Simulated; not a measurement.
What PBE and HSE06 cost for Al4Bi3Sb

The system is a crystal of composition Al4Bi3Sb. A run at the HSE06 level (8 atoms, 4×4×4 k mesh) took 75 s, on one NVIDIA H100 GPU and 2 threads of an AMD EPYC 7R13 (Zen 3).

Cell: 8 atoms, space group I-42m, edges of 7.737 Å, angles of 131.8°, 131.8° and 70.5°, 31.51 Å³ per atom. Single points with forces, stress and bands on a path, run with an electronic-structure code. Settings: no spin polarisation.

Method  Basis        k mesh  Gap (eV)  Pressure (GPa)  Largest force (eV/Å)  Wall time  Hardware
PBE     PAW, 420 eV  6×6×6   0.10      1.3             0.021                 25 s       2 threads, AMD EPYC 7R13 (Zen 3)
r²SCAN  PAW, 500 eV  6×6×6   0.55      0.0             0.000                 26 s       2 threads, AMD EPYC 7R13 (Zen 3)
HSE06   PAW, 420 eV  4×4×4   0.69      −0.3            0.014                 75 s       1 × NVIDIA H100 + 2 threads, AMD EPYC 7R13 (Zen 3)

No ratio to PBE is drawn for r²SCAN or HSE06, since the runs differ in hardware or settings.

Starting cell: 8 atoms, space group I-42m, edges of 7.812 Å, angles of 131.8°, 131.8° and 70.5°, 32.44 Å³ per atom. Relaxation of cell and atoms, computed with an electronic-structure code. Further output: fields on a grid. Settings: plane waves to 500 eV with PAW; a 6×6×6 k mesh; no spin polarisation. r²SCAN took 1.9 min on 2 threads of an AMD EPYC 7R13 (Zen 3). Result: relaxed volume 31.51 Å³/atom, gap 0.55 eV.

The r²SCAN (relaxation) run was launched with:
    dft run input.yaml --threads 2 --pin off --max-ram 29491MiB --backend cpu --events-out ev --progress --plain --runs-dir out

Times are wall-clock times, each measured once on a shared host, where other jobs can slow it. Other jobs may have used the GPU too. The times of the program are those of a development build of December 2026. Gaps are read on the k mesh, which can miss the band edges. The results hold for the settings shown, and need not be converged.
